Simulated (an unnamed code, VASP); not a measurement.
# Mg3Sb2: PBE and r²SCAN

The system is a crystal of composition Mg3Sb2. A relaxation of cell and atoms at the r²SCAN+rVV10 level (10 atoms, 4×4×4 k mesh) finished in 2.6 min in the unnamed code, on 4 threads of an Intel Xeon at 2.5 GHz (Skylake/Cascade Lake).

Starting cell: 10 atoms, space group R-3c, edges of 7.109 Å, angles of 62.3°, 26.70 Å³ per atom. Relaxation of cell and atoms, computed with the unnamed code. Settings: plane waves to 500 eV with PAW; a 4×4×4 k mesh; no spin polarisation. r²SCAN+rVV10 took 2.6 min on 4 threads of an Intel Xeon at 2.5 GHz (Skylake/Cascade Lake). Result: relaxed volume 27.19 Å³/atom, gap 0.30 eV.

Starting cell: 10 atoms, space group R-3c, edges of 7.504 Å, angles of 55.3°, 26.61 Å³ per atom. Relaxation of cell and atoms, computed with VASP 6.6.1. Settings: plane waves to 600 eV with PAW (Mg, Sb); a 3×3×3 k mesh; no spin polarisation; PBE. Result: relaxed volume 27.74 Å³/atom, no gap.

The r²SCAN+rVV10 run was launched with `dft run input.yaml --threads 4 --pin off --max-ram 4608MiB --backend cpu --events-out ev --progress --plain --runs-dir out`.

Each time is the wall time of a single run on a host shared with other jobs, which makes it rough. The times of the unnamed code are those of a development build of December 2026. Gaps are read on the k mesh, which can miss the band edges. The results hold for the settings shown, and need not be converged.
